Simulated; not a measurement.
# Si2P at 12 levels of theory: results, times and hardware

Si2P has 3 atoms, and is taken here as neutral and with spin multiplicity 2. A run at the CCSDT(Q)/cc-pVTZ level (102 basis functions) took 36 s, on one NVIDIA H100 GPU and 2 threads of an AMD EPYC 7R13 (Zen 3).

Neighbour distances: Si–P 2.10 Å, Si–Si 2.23 Å. Single points, run with an electronic-structure code.

| Method | Basis | Energy (hartree) | Correlation energy (hartree) | Dipole (D) | Wall time | Hardware | Notes |
| --- | --- | --- | --- | --- | --- | --- | --- |
| BLYP | cc-pVTZ (102 functions) | −920.26892 | – | – | 8.0 s | 1 × NVIDIA H100 + 2 threads, AMD EPYC 7R13 (Zen 3) | unrestricted |
| PBE | cc-pVTZ (102 functions) | −919.81085 | – | – | 6.5 s | 1 × NVIDIA H100 + 2 threads, AMD EPYC 7R13 (Zen 3) | unrestricted |
| r²SCAN | cc-pVTZ (102 functions) | −920.17320 | – | 1.38 | 6.5 s | 1 × NVIDIA H100 + 2 threads, AMD EPYC 7R13 (Zen 3) | unrestricted; also forces |
| HF | cc-pVTZ (102 functions) | −918.53555 | – | – | 24 s | 1 thread, AMD EPYC 7R13 (Zen 3) | unrestricted |
| B3LYP | cc-pVTZ (102 functions) | −920.30297 | – | – | 3.3 s | 1 × NVIDIA H100 + 2 threads, AMD EPYC 7R13 (Zen 3) | unrestricted |
| PBE0 | cc-pVTZ (102 functions) | −919.87574 | – | 1.53 | 3.1 s | 1 × NVIDIA H100 + 2 threads, AMD EPYC 7R13 (Zen 3) | unrestricted; also forces |
| ωB97M-V | cc-pVTZ (102 functions) | −920.18313 | – | 1.93 | 7.5 s | 1 × NVIDIA H100 + 2 threads, AMD EPYC 7R13 (Zen 3) | unrestricted; also forces |
| B2PLYP | cc-pVTZ (102 functions) | −919.88303 | – | – | 7.0 s | 1 × NVIDIA H100 + 2 threads, AMD EPYC 7R13 (Zen 3) | 15 frozen orbitals; unrestricted |
| MP2 | def2-SVP (54 functions) | −918.41841 | −0.21148 | – | 7.0 s | 1 thread, Arm Neoverse V1 | 15 frozen orbitals; unrestricted; also forces |
| RPA@PBE | cc-pVTZ (102 functions) | −919.07319 | −0.61402 | – | 9.5 s | 1 × NVIDIA H100 + 2 threads, AMD EPYC 7R13 (Zen 3) | 15 frozen orbitals; unrestricted |
| CCSD(T) | def2-TZVPP (126 functions) | −918.88060 | −0.36704 | – | 30 s | 1 × NVIDIA H100 + 2 threads, AMD EPYC 7R13 (Zen 3) | 15 frozen orbitals; unrestricted |
| CCSD(T) | def2-QZVPP (210 functions) | −918.92566 | −0.38661 | – | 5.0 min | 4 threads, Arm Neoverse V1 | 15 frozen orbitals; unrestricted |
| CCSDT(Q) | cc-pVTZ (102 functions) | −918.90601 | −0.41004 | – | 36 s | 1 × NVIDIA H100 + 2 threads, AMD EPYC 7R13 (Zen 3) | 15 frozen orbitals; restricted open-shell |

No ratio to PBE/cc-pVTZ is drawn for the higher levels, because of different hardware or settings or searches for a lower state. Some correlated runs don't start from the lowest Hartree–Fock determinant. ⟨S²⟩ of the unrestricted determinant reaches 1.92, against 0.75 for a pure spin state. The T1 diagnostic reaches 0.074, so coupled cluster is less dependable here than usual.

The CCSDT(Q)/cc-pVTZ run was launched with `dft run in.yaml --threads 2 --pin off --events-out ev --progress --plain --max-ram 24576MiB --backend cuda --devices 0, --max-vram 18GiB`.

Times are wall-clock times, each measured once on a shared host, where other jobs can slow it. Other jobs may have used the GPU too. The program was a development build of December 2026, and later builds may differ in speed. Unless noted, its times include a search for a lower state from other starts. Results belong to these settings; their convergence is not shown here.
